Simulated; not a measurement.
# The cost of calculations on CH7BGaGeLi

CH7BGaGeLi has 12 atoms, and is taken here as neutral and with spin multiplicity 1. A run at the CCSD(T)/def2-SVP level (136 basis functions) needed 99 s, on 2 threads of an AMD EPYC (Zen 3). Every run below took under five minutes.

Neighbour distances include: Ga–C 2.43 Å, Li–Ge 2.69 Å, Li–Ga 2.96 Å, B–C 1.49 Å. Single points, computed with an electronic-structure code. Each run used 2 threads of an AMD EPYC (Zen 3).
- PBE0 (def2-SVPD, 184 functions; also forces): 32 s; energy −4075.36243 hartree, HOMO–LUMO gap 4.56 eV, dipole 1.59 D
- MP2 (def2-TZVPP, 275 functions; 20 frozen orbitals): 47 s; energy −4073.51869 hartree, correlation energy −0.82101 hartree
- CCSD(T) (def2-SVP, 136 functions; 20 frozen orbitals): 99 s; energy −4072.86658 hartree, correlation energy −0.76363 hartree

No ratio to PBE0/def2-SVPD is drawn for MP2/def2-TZVPP or CCSD(T)/def2-SVP, since the runs differ in settings.

The CCSD(T)/def2-SVP run was launched with `dft run input.yaml --threads 2 --pin off --max-ram 4350MiB --events-out events.jsonl --progress --plain --runs-dir runs`.

Times are wall-clock times, each measured once on a shared host, where other jobs can slow it. The program was a development build of December 2026, and later builds may differ in speed. Unless noted, its times include a search for a lower state from other starts. Results belong to these settings; their convergence is not shown here.
